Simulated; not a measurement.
# Timings for C4H6ClF: HF and r²SCAN

C4H6ClF (SMILES CC=C(F)CCl) has 12 atoms, and is taken here as neutral and with spin multiplicity 1. A run at the r²SCAN-D4/def2-SVP level (118 basis functions) finished in 1.1 s, on 2 threads of an Intel Xeon 6975P-C (Granite Rapids).

Neighbour distances: C–Cl 1.80 Å, C–F 1.36 Å, C–C 1.32 to 1.49 Å, C–H 1.08 to 1.09 Å. Single points, computed with an electronic-structure code. Each one ran with 2 threads of an Intel Xeon 6975P-C (Granite Rapids).
- r²SCAN-D4 (def2-SVP, 118 functions; no search from other starts): 1.1 s; energy −715.54839 hartree
- HF (STO-3G, 40 functions): 0.14 s; energy −705.69821 hartree

No cost ratio is given, since the runs differ in settings.

The r²SCAN-D4/def2-SVP run was launched with `dft run input.yaml --threads 2 --pin off --max-ram 4350MiB --events-out events.jsonl --progress --plain --runs-dir runs`.

Each time is the wall time of a single run on a host shared with other jobs, which makes it rough. The times of the program are those of a development build of December 2026. Unless noted, its times include a search for a lower state from other starts. Results belong to these settings; their convergence is not shown here.
